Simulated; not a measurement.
# What PBE and CCSD(T) cost for C2H3

C2H3 has 5 atoms, and is taken here as neutral and with spin multiplicity 4, which need not be its ground state. A run at the CCSD(T)/def2-QZVPP level (204 basis functions) needed 20 s, on 4 threads of an Arm Neoverse V2. Every run below took under a minute.

Neighbour distances: C–C 1.43 Å, C–H 1.10 to 1.12 Å. Single points, computed with an electronic-structure code. Settings: unrestricted.

| Method | Basis | Energy (hartree) | Correlation energy (hartree) | Dipole (D) | Wall time | Hardware | Notes |
| --- | --- | --- | --- | --- | --- | --- | --- |
| PBE | cc-pVDZ (43 functions) | −77.64889 | – | – | 0.33 s | 1 thread, AMD EPYC 9B45 (Zen 5) |  |
| r²SCAN | cc-pVDZ (43 functions) | −77.72579 | – | 1.09 | 0.69 s | 1 thread, AMD EPYC 9B45 (Zen 5) | also forces |
| HF | cc-pVDZ (43 functions) | −77.30475 | – | – | 0.09 s | 1 thread, AMD EPYC 9B45 (Zen 5) |  |
| B3LYP | cc-pVDZ (43 functions) | −77.76088 | – | – | 0.39 s | 1 thread, AMD EPYC 9B45 (Zen 5) |  |
| r²SCANh | cc-pVDZ (43 functions) | −77.72449 | – | – | 0.69 s | 1 thread, AMD EPYC 9B45 (Zen 5) |  |
| ωB97X-V | cc-pVDZ (43 functions) | −77.73159 | – | – | 1.2 s | 1 thread, AMD EPYC 9B45 (Zen 5) |  |
| B2PLYP | cc-pVDZ (43 functions) | −77.66941 | – | – | 0.42 s | 1 thread, AMD EPYC 9B45 (Zen 5) | 2 frozen orbitals |
| MP2 | cc-pVDZ (43 functions) | −77.50673 | −0.20197 | – | 0.09 s | 1 thread, AMD EPYC 9B45 (Zen 5) | 2 frozen orbitals |
| RPA@PBE | cc-pVDZ (43 functions) | −77.66394 | −0.37469 | – | 0.39 s | 1 thread, AMD EPYC 9B45 (Zen 5) | 2 frozen orbitals |
| CCSD(T) | cc-pVDZ (43 functions) | −77.54270 | −0.23795 | – | 1.2 s | 1 thread, AMD EPYC 9B45 (Zen 5) | 2 frozen orbitals; also forces |
| CCSD(T) | def2-TZVPP (104 functions) | −77.61366 | −0.28787 | – | 5.5 s | 1 × NVIDIA H100 + 2 threads, AMD EPYC 7R13 (Zen 3) | 2 frozen orbitals |
| CCSD(T) | def2-QZVPP (204 functions) | −77.63207 | −0.30291 | – | 20 s | 4 threads, Arm Neoverse V2 | 2 frozen orbitals |
| CCSDT(Q) | cc-pVDZ (43 functions) | −77.54366 | −0.23890 | – | 11 s | 1 thread, AMD EPYC 9B45 (Zen 5) | 2 frozen orbitals |

No ratio to PBE/cc-pVDZ is drawn for the higher levels, because of different hardware or settings or searches for a lower state. CCSDT(Q)/cc-pVDZ lies 0.96 millihartree below CCSD(T)/cc-pVDZ. A busy host probably lengthened the run of CCSD(T)/def2-TZVPP.

The CCSD(T)/def2-QZVPP run was launched with `dft run in.yaml --threads 4 --pin off --events-out ev --progress --plain --max-ram 9574MiB`.

Each time is the wall time of a single run on a host shared with other jobs, which makes it rough. Other jobs may have used the GPU too. The times of the program are those of a development build of December 2026. Unless noted, its times include a search for a lower state from other starts. The results hold for the settings shown, and need not be converged.
